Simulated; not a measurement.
# How long does CCSD(T) take for Si2H5Br?

Si2H5Br has 8 atoms, and is taken here as neutral and with spin multiplicity 1. A run at the CCSD(T)/def2-TZVPP level (202 basis functions) needed 55 s, on 4 threads of an Arm Neoverse V1. Every run below took under a minute.

Neighbour distances: Si–Br 2.23 Å, Si–Si 2.34 Å, Si–H 1.48 to 1.49 Å. The geometry need not be a minimum. Single points, run with an electronic-structure code. Hardware for each run: 4 threads of an Arm Neoverse V1.

| Method | Basis | Energy (hartree) | Correlation energy (hartree) | HOMO–LUMO gap (eV) | Wall time | Notes |
| --- | --- | --- | --- | --- | --- | --- |
| LDA | def2-TZVPP (202 functions) | −3150.26989 | – | – | 0.95 s |  |
| PBE-D4 | def2-TZVPP (202 functions) | −3155.50777 | – | – | 1.6 s |  |
| B97M-V | def2-TZVPP (202 functions) | −3155.59004 | – | – | 7.0 s |  |
| r²SCAN-D4 | def2-TZVPP (202 functions) | −3156.13106 | – | – | 3.3 s |  |
| B3LYP-D4 | def2-TZVPP (202 functions) | −3156.28753 | – | – | 2.2 s |  |
| PBE0-D4 | def2-TZVPP (202 functions) | −3155.66034 | – | 7.24 | 2.4 s |  |
| ωB97M-V | def2-TZVPP (202 functions) | −3155.99648 | – | – | 7.0 s |  |
| B2PLYP | def2-TZVPP (202 functions) | −3155.56850 | – | – | 4.3 s | 19 frozen orbitals |
| MP2 | def2-QZVPP (379 functions) | −3154.18933 | −0.86579 | – | 14 s | 19 frozen orbitals |
| RPA@PBE | def2-TZVPP (202 functions) | −3154.13050 | −0.92426 | – | 3.1 s | 19 frozen orbitals |
| CCSD(T) | def2-TZVPP (202 functions) | −3153.85106 | −0.59496 | – | 55 s | 19 frozen orbitals |

With matching settings and hardware, B2PLYP/def2-TZVPP took about 2.7 times as long as PBE-D4/def2-TZVPP, RPA@PBE/def2-TZVPP about 1.9 times and CCSD(T)/def2-TZVPP about 34 times. No ratio to PBE-D4/def2-TZVPP is drawn for MP2/def2-QZVPP, since the runs differ in settings.

The CCSD(T)/def2-TZVPP run was launched with `dft run in.yaml --threads 4 --pin off --events-out ev --progress --plain --max-ram 9574MiB`.

Each time is the wall time of a single run on a host shared with other jobs, which makes it rough. The times of the program are those of a development build of December 2026. Unless noted, its times include a search for a lower state from other starts. Results belong to these settings; their convergence is not shown here.
